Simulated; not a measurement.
# CHBSb: results and run times by method

CHBSb (SMILES B=[C]=[Sb]) has 4 atoms, and is taken here as neutral and with spin multiplicity 2. A run at the r²SCAN-D4/def2-SVP level (59 basis functions) finished in 39 s, on 1 thread of an AMD EPYC (Zen 3). Every run below took under a minute.

Neighbour distances: C–Sb 1.96 Å, B–C 1.36 Å, B–H 1.15 Å. Single points, run with an electronic-structure code. Settings: unrestricted. Each run used 1 thread of an AMD EPYC (Zen 3).

| Method | Basis | Energy (hartree) | Wall time | Notes |
| --- | --- | --- | --- | --- |
| r²SCAN-D4 | def2-SVP (59 functions) | −303.69140 | 39 s | no search from other starts; core potential |
| HF | STO-3G (38 functions) | −6313.61345 | 36 s |  |

No ratio is drawn from the two times, since the runs differ in settings. ⟨S²⟩ of the unrestricted determinant reaches 1.76, against 0.75 for a pure spin state. A busy host probably lengthened the run of HF/STO-3G.

The r²SCAN-D4/def2-SVP run was launched with `dft run input.yaml --threads 1 --pin off --max-ram 2610MiB --events-out events.jsonl --progress --plain --runs-dir runs`.

Each time is the wall time of a single run on a shared host, where other jobs can slow it. The program was a development build of December 2026, and later builds may differ in speed. Unless noted, its times include a search for a lower state from other starts. The results hold for the settings shown, and need not be converged.
